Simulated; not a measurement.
How long does CCSD(T) take for C6H6ClNO?

C6H6ClNO (SMILES COc1ccc(Cl)cn1) has 15 atoms, and is taken here as neutral and with spin multiplicity 1. A run at the CCSD(T)/def2-SVP level (160 basis functions) finished in 2.7 min, on 2 threads of an Arm Neoverse V1.

Neighbour distances include: C–Cl 1.74 Å, C–O 1.35 to 1.43 Å, C–N 1.33 to 1.34 Å, C–C 1.39 to 1.42 Å. Single points, computed with an electronic-structure code. Hardware for each run: 2 threads of an Arm Neoverse V1.

Method   Basis                       Energy (hartree)  Correlation energy (hartree)  Wall time  Notes
MP2      def2-TZVPP (374 functions)  −821.21744        −1.57176                      35 s       13 frozen orbitals
CCSD(T)  def2-SVP (160 functions)    −820.44628        −1.36476                      2.7 min    13 frozen orbitals

No ratio is drawn from the two times, since the runs differ in settings.

Another geometry was used too. Neighbour distances include: C–Cl 1.73 Å, C–O 1.34 to 1.42 Å, C–N 1.32 Å, C–C 1.38 to 1.40 Å. Single point, run with an electronic-structure code. Settings: def2-SVP (160 functions); no search from other starts. r²SCAN-D4 took 2.4 s on 4 threads of an Arm Neoverse V1. Result: energy −821.77951 hartree.

The CCSD(T)/def2-SVP run was launched with:
    dft run input.yaml --threads 2 --pin off --max-ram 5220MiB --events-out events.jsonl --progress --plain --runs-dir runs

Each time is the wall time of a single run on a shared host, where other jobs can slow it. The program was a development build of December 2026, and later builds may differ in speed. Unless noted, its times include a search for a lower state from other starts. The results hold for the settings shown, and need not be converged.
